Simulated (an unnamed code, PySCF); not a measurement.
C3H12BP: results and run times by method

C3H12BP (SMILES [BH3-][P+](C)(C)C) has 17 atoms, and is taken here as neutral and with spin multiplicity 1. A run at the CCSD(T)/def2-TZVPP level (334 basis functions) finished in 37 s in the unnamed code, on one NVIDIA H100 GPU and 2 threads of an AMD EPYC 7R13 (Zen 3).

Neighbour distances: C–P 1.81 Å, B–P 1.89 Å, C–H 1.09 Å, B–H 1.21 Å. Single points, run with the unnamed code. Hardware for each run: one NVIDIA H100 GPU and 2 threads of an AMD EPYC 7R13 (Zen 3).

Method      Basis                       Energy (hartree)  Correlation energy (hartree)  HOMO–LUMO gap (eV)  Dipole (D)  Wall time  Notes
BLYP-D4     def2-TZVPP (334 functions)  −487.74726        –                             6.45                –           16 s
revPBE-D4   def2-TZVPP (334 functions)  −487.75969        –                             6.61                –           9.0 s
B97M-V      def2-TZVPP (334 functions)  −487.76220        –                             6.99                –           8.0 s
r²SCAN-D4   def2-TZVPP (334 functions)  −487.71340        –                             7.55                5.16        8.5 s      also forces
HSE06-D4    def2-TZVPP (334 functions)  −487.50514        –                             7.75                –           6.5 s
PBE0-D4     def2-TZVPP (334 functions)  −487.52359        –                             8.52                –           11 s
r²SCAN0-D4  def2-TZVPP (334 functions)  −487.70241        –                             9.17                –           7.0 s
PBE-QIDH    def2-TZVPP (334 functions)  −487.40934        –                             –                   –           9.5 s      9 frozen orbitals
MP2         def2-QZVPP (658 functions)  −486.99455        −0.88868                      –                   –           17 s       9 frozen orbitals
RPA@PBE     def2-TZVPP (334 functions)  −487.50178        −1.46829                      –                   –           7.0 s      9 frozen orbitals
CCSD(T)     def2-TZVPP (334 functions)  −487.02872        −0.94037                      –                   –           37 s       9 frozen orbitals

No ratio to BLYP-D4/def2-TZVPP is drawn for the higher levels, because of different settings or a GPU on a shared host.

Another geometry was used too. Neighbour distances: C–P 1.82 Å, B–P 1.90 Å, C–H 1.10 Å, B–H 1.22 to 1.23 Å. NMR calculations, computed with PySCF 2.14.0 (with in-house routines). Settings: pcSseg-1 (152 functions); density fitting. Each run used 1 thread of an Arm Neoverse V1.

Method  Mean C shielding (ppm)  Mean H shielding (ppm)  HOMO–LUMO gap (eV)
PBE     163.8                   30.13                   6.65
B3LYP   163.8                   30.36                   8.22

The CCSD(T)/def2-TZVPP run was launched with:
    dft run in.yaml --threads 2 --pin off --events-out ev --progress --plain --max-ram 32768MiB --backend cuda --devices 0, --max-vram 18GiB

Each time is the wall time of a single run on a host shared with other jobs, which makes it rough. Other jobs may have used the GPU too. The unnamed code was a development build of December 2026, and later builds may differ in speed. Unless noted, its times include a search for a lower state from other starts. The results hold for the settings shown, and need not be converged.
